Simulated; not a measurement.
# C4H6BCl at 2 levels of theory: results, times and hardware

C4H6BCl (SMILES BC(=C)C(=C)Cl) has 12 atoms, and is taken here as neutral and with spin multiplicity 1. A run at the r²SCAN-D4/def2-SVP level (118 basis functions) took 4.8 s, on 2 threads of an AMD EPYC (Zen 3).

Neighbour distances include: C–Cl 1.74 Å, C–C 1.33 to 1.47 Å, B–C 1.55 Å, C–H 1.07 to 1.08 Å. Single points, computed with an electronic-structure code. Each one ran with 2 threads of an AMD EPYC (Zen 3).
- r²SCAN-D4 (def2-SVP, 118 functions; no search from other starts): 4.8 s; energy −640.59248 hartree, HOMO–LUMO gap 3.28 eV
- HF (STO-3G, 40 functions): 0.58 s; energy −631.96940 hartree

No ratio is drawn from the two times, since the runs differ in settings.

The r²SCAN-D4/def2-SVP run was launched with `dft run input.yaml --threads 2 --pin off --max-ram 5220MiB --events-out events.jsonl --progress --plain --runs-dir runs`.

Times are wall-clock times, each measured once on a shared host, where other jobs can slow it. The program was a development build of December 2026, and later builds may differ in speed. Unless noted, its times include a search for a lower state from other starts. The results hold for the settings shown, and need not be converged.
